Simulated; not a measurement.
# As2O3: results and run times by method

The system is a crystal of composition As2O3. A relaxation of cell and atoms at the r²SCAN level (20 atoms, 4×4×4 k mesh) took 3.2 min, on 8 threads of an Arm Neoverse V2. Every run below took under five minutes.

Starting cell: 20 atoms, space group P4_2/n, edges of 6.903, 6.903 and 7.887 Å, angles of 90°, 18.79 Å³ per atom. Relaxations of cell and atoms, computed with an electronic-structure code. Further output: fields on a grid. Settings: a 4×4×4 k mesh; no spin polarisation.

| Method | Basis | Relaxed volume (Å³/atom) | Gap (eV) | Wall time | Hardware |
| --- | --- | --- | --- | --- | --- |
| LDA | PAW (an earlier set), 420 eV | 16.07 | 3.34 | 67 s | 8 threads, AMD EPYC 9R45 (Zen 5) |
| PBE-D3(BJ) | PAW (an earlier set), 420 eV | 18.18 | 3.56 | 65 s | 8 threads, AMD EPYC 9R45 (Zen 5) |
| r²SCAN | PAW (an earlier set), 500 eV | 19.12 | 4.15 | 3.2 min | 8 threads, Arm Neoverse V2 |

No ratio to PBE-D3(BJ) is drawn for r²SCAN, since the runs differ in hardware and settings.

The r²SCAN run was launched with `dft run input.yaml --threads 8 --pin off --max-ram 22528MiB --backend cpu --events-out ev --progress --plain --runs-dir out`.

Times are wall-clock times, each measured once on a shared host, where other jobs can slow it. The program was a development build of December 2026, and later builds may differ in speed. Gaps are read on the k mesh, which can miss the band edges. The results hold for the settings shown, and need not be converged.
